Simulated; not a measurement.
# The cost of calculations on AlSiH2OF

AlSiH2OF (SMILES [F][AlH-]1[O][SiH+]1) has 6 atoms, and is taken here as neutral and with spin multiplicity 1. A run at the r²SCAN-D4/def2-SVP level (74 basis functions) took 2.6 s, on 1 thread of an Intel Xeon at 2.5 GHz (Skylake/Cascade Lake). Every run below took under ten seconds.

Neighbour distances include: Al–Si 2.43 Å, Al–F 1.65 Å, Si–O 1.62 Å, Al–O 1.76 Å. Single points, run with an electronic-structure code. Each run used 1 thread of an Intel Xeon at 2.5 GHz (Skylake/Cascade Lake).

| Method | Basis | Energy (hartree) | Wall time | Notes |
| --- | --- | --- | --- | --- |
| r²SCAN-D4 | def2-SVP (74 functions) | −707.84321 | 2.6 s | no search from other starts |
| HF | STO-3G (30 functions) | −697.68876 | 0.49 s |  |

No ratio is drawn from the two times, since the runs differ in settings.

The r²SCAN-D4/def2-SVP run was launched with `dft run input.yaml --threads 1 --pin off --max-ram 2610MiB --events-out events.jsonl --progress --plain --runs-dir runs`.

Times are wall-clock times, each measured once on a host shared with other jobs, which makes it rough. The times of the program are those of a development build of December 2026. Unless noted, its times include a search for a lower state from other starts. Results belong to these settings; their convergence is not shown here.
